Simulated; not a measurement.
# How long does PBE0 take for Hf2H10O9?

Hf2H10O9 has 21 atoms, and is taken here with a charge of −1 and with spin multiplicity 2. A run at the PBE0-D4/def2-TZVP level (419 basis functions) finished in 7.0 s, on one NVIDIA H100 GPU and 2 threads of an AMD EPYC 7R13 (Zen 3), building on an earlier run. Every run below took under ten seconds.

Neighbour distances: Hf–Hf 3.29 Å, Hf–O 2.01 to 2.41 Å, Hf–H 2.53 to 2.55 Å, O–H 0.97 to 1.00 Å. Single points, run with an electronic-structure code. Settings: def2-TZVP (419 functions); unrestricted; no search from other starts; density fitting; core potential; started from an earlier run. Each run used one NVIDIA H100 GPU and 2 threads of an AMD EPYC 7R13 (Zen 3).

| Method | Energy (hartree) | Wall time |
| --- | --- | --- |
| PBE-D4 | −779.33179 | 6.0 s |
| PBE0-D4 | −779.24570 | 7.0 s |

No cost ratio is given, because of a start from an earlier run. The highest filled level lies above zero in at least one run, where the extra charge is then held only by the finite basis.

The PBE0-D4 run was launched with `dft run in.yaml --threads 2 --pin off --events-out ev --progress --plain --max-ram 32768MiB --backend cuda --devices 0, --max-vram 18GiB`.

Times are wall-clock times, each measured once on a shared host, where other jobs can slow it. Other jobs may have used the GPU too. The program was a development build of December 2026, and later builds may differ in speed. Results belong to these settings; their convergence is not shown here.
